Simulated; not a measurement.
# What HF and r²SCAN cost for CH2AgOZn

CH2AgOZn has 6 atoms, and is taken here with a charge of −1 and with spin multiplicity 1. A run at the r²SCAN-D4/def2-SVPD level (127 basis functions) needed 3.3 s, on 2 threads of an Arm Neoverse V2. Every run below took under ten seconds.

Neighbour distances include: Ag–Zn 2.51 Å, Ag–O 2.00 Å, Ag–C 2.71 Å, C–O 1.17 Å. Single points, computed with an electronic-structure code. Each run used 2 threads of an Arm Neoverse V2.

| Method | Basis | Energy (hartree) | Wall time | Notes |
| --- | --- | --- | --- | --- |
| r²SCAN-D4 | def2-SVPD (127 functions) | −2040.47347 | 3.3 s | no search from other starts; core potential |
| HF | STO-3G (57 functions) | −7016.03050 | 5.1 s |  |

No ratio is drawn from the two times, since the runs differ in settings.

The r²SCAN-D4/def2-SVPD run was launched with `dft run input.yaml --threads 2 --pin off --max-ram 4350MiB --events-out events.jsonl --progress --plain --runs-dir runs`.

Times are wall-clock times, each measured once on a host shared with other jobs, which makes it rough. The program was a development build of December 2026, and later builds may differ in speed. Unless noted, its times include a search for a lower state from other starts. The results hold for the settings shown, and need not be converged.
